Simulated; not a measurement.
# What PBE and RPA@PBE cost for Cs2Br2

Cs2Br2 has 4 atoms, and is taken here with a charge of +1 and with spin multiplicity 4, which need not be its ground state. A run at the RPA@PBE/def2-TZVP level (154 basis functions) finished in 9.0 s, on 4 threads of an Arm Neoverse V2, building on an earlier run. Every run below took under five minutes.

Neighbour distances: Br–Br 2.73 Å. No bond of normal length joins Cs, Cs and Br2, which come within 4.69 Å. Single points, run with an electronic-structure code. Settings: def2-TZVP (154 functions); unrestricted; no search from other starts; core potential; started from an earlier run. Each one ran with 4 threads of an Arm Neoverse V2.

| Method | Energy (hartree) | Correlation energy (hartree) | Wall time | Notes |
| --- | --- | --- | --- | --- |
| PBE-D4 | −5187.66633 | – | 11 s |  |
| B97M-V | −5187.51385 | – | 66 s |  |
| r²SCAN-D4 | −5188.39657 | – | 29 s |  |
| CAM-B3LYP-D4 | −5188.59120 | – | 18 s |  |
| LC-ωPBE | −5187.70751 | – | 68 s |  |
| PBE0-D4 | −5187.81310 | – | 12 s |  |
| B2PLYP | −5187.46636 | – | 44 s | 18 frozen orbitals |
| MP2 | −5185.08189 | −0.71560 | 5.5 s | 18 frozen orbitals |
| RPA@PBE | −5185.45858 | −1.15777 | 9.0 s | 18 frozen orbitals |

No ratio to PBE-D4 is drawn for the higher levels, because of a start from an earlier run.

The RPA@PBE run was launched with `dft run in.yaml --threads 4 --pin off --events-out ev --progress --plain --max-ram 3916MiB`.

Times are wall-clock times, each measured once on a host shared with other jobs, which makes it rough. The program was a development build of December 2026, and later builds may differ in speed. The results hold for the settings shown, and need not be converged.
